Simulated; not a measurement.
# How long does r²SCAN take for C3H4Cu?

C3H4Cu has 8 atoms, and is taken here as neutral and with spin multiplicity 2. A run at the r²SCAN-D4/def2-SVP level (93 basis functions) needed 2.9 s, on 2 threads of an Arm Neoverse V1. Every run below took under ten seconds.

Neighbour distances: Cu–C 1.88 Å, C–C 1.19 Å, C–H 1.05 to 1.08 Å. No bond of normal length joins C2H2 and CH2Cu, which come within 2.91 Å. Single points, computed with an electronic-structure code. Settings: unrestricted. Hardware for each run: 2 threads of an Arm Neoverse V1.
- r²SCAN-D4 (def2-SVP, 93 functions; no search from other starts): 2.9 s; energy −1756.63798 hartree
- HF (STO-3G, 37 functions): 6.0 s; energy −1734.85838 hartree

No ratio is drawn from the two times, since the runs differ in settings. ⟨S²⟩ of the unrestricted determinant reaches 1.94, against 0.75 for a pure spin state.

The r²SCAN-D4/def2-SVP run was launched with `dft run input.yaml --threads 2 --pin off --max-ram 4350MiB --events-out events.jsonl --progress --plain --runs-dir runs`.

Times are wall-clock times, each measured once on a shared host, where other jobs can slow it. The times of the program are those of a development build of December 2026. Unless noted, its times include a search for a lower state from other starts. Results belong to these settings; their convergence is not shown here.
